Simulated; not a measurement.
# How long does r²SCAN take for AlSi2H4Cl?

AlSi2H4Cl (SMILES [Cl][AlH-]1[SiH+][SiH2]1) has 8 atoms, and is taken here as neutral and with spin multiplicity 1. A run at the r²SCAN-D4/def2-SVP level (92 basis functions) needed 6.6 s, on 1 thread of an AMD EPYC (Zen 3). Every run below took under ten seconds.

Neighbour distances include: Al–Cl 2.04 Å, Si–Si 2.30 Å, Al–Si 2.44 to 2.56 Å, Si–H 1.49 to 1.52 Å. Single points, run with an electronic-structure code. Hardware for each run: 1 thread of an AMD EPYC (Zen 3).
- r²SCAN-D4 (def2-SVP, 92 functions; no search from other starts): 6.6 s; energy −1283.50174 hartree, HOMO–LUMO gap 1.92 eV
- HF (STO-3G, 40 functions): 0.76 s; energy −1267.10987 hartree

No ratio is drawn from the two times, since the runs differ in settings.

The r²SCAN-D4/def2-SVP run was launched with `dft run input.yaml --threads 1 --pin off --max-ram 2610MiB --events-out events.jsonl --progress --plain --runs-dir runs`.

Each time is the wall time of a single run on a host shared with other jobs, which makes it rough. The program was a development build of December 2026, and later builds may differ in speed. Unless noted, its times include a search for a lower state from other starts. The results hold for the settings shown, and need not be converged.
